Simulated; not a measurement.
# C2H9NSi3 at 3 levels of theory: results, times and hardware

C2H9NSi3 (SMILES C#C[SiH2]N[SiH2][SiH3]) has 15 atoms, and is taken here as neutral and with spin multiplicity 1. A run at the CCSD(T)/def2-SVP level (141 basis functions) needed 47 s, on 2 threads of an Intel Xeon at 2.5 GHz (Skylake/Cascade Lake). Every run below took under a minute.

Neighbour distances include: Si–Si 2.35 Å, Si–N 1.73 to 1.75 Å, Si–C 1.84 Å, C–C 1.22 Å. Single points, computed with an electronic-structure code. Each run used 2 threads of an Intel Xeon at 2.5 GHz (Skylake/Cascade Lake).
- MP2 (def2-TZVPP, 345 functions; 18 frozen orbitals): 44 s; energy −1003.18935 hartree, correlation energy −0.88586 hartree
- CCSD(T) (def2-SVP, 141 functions; 18 frozen orbitals): 47 s; energy −1002.65405 hartree, correlation energy −0.81837 hartree

No ratio is drawn from the two times, since the runs differ in settings.

Another geometry was used too. Neighbour distances include: Si–Si 2.30 Å, Si–N 1.73 to 1.74 Å, Si–C 1.86 Å, C–C 1.20 Å. Single point, computed with an electronic-structure code. Settings: def2-SVP (141 functions); no search from other starts. r²SCAN-D4 took 7.5 s on 2 threads of an Intel Xeon at 2.5 GHz (Skylake/Cascade Lake). Result: energy −1004.28698 hartree, HOMO–LUMO gap 5.25 eV.

The CCSD(T)/def2-SVP run was launched with `dft run input.yaml --threads 2 --pin off --max-ram 5220MiB --events-out events.jsonl --progress --plain --runs-dir runs`.

Each time is the wall time of a single run on a shared host, where other jobs can slow it. The times of the program are those of a development build of December 2026. Unless noted, its times include a search for a lower state from other starts. The results hold for the settings shown, and need not be converged.
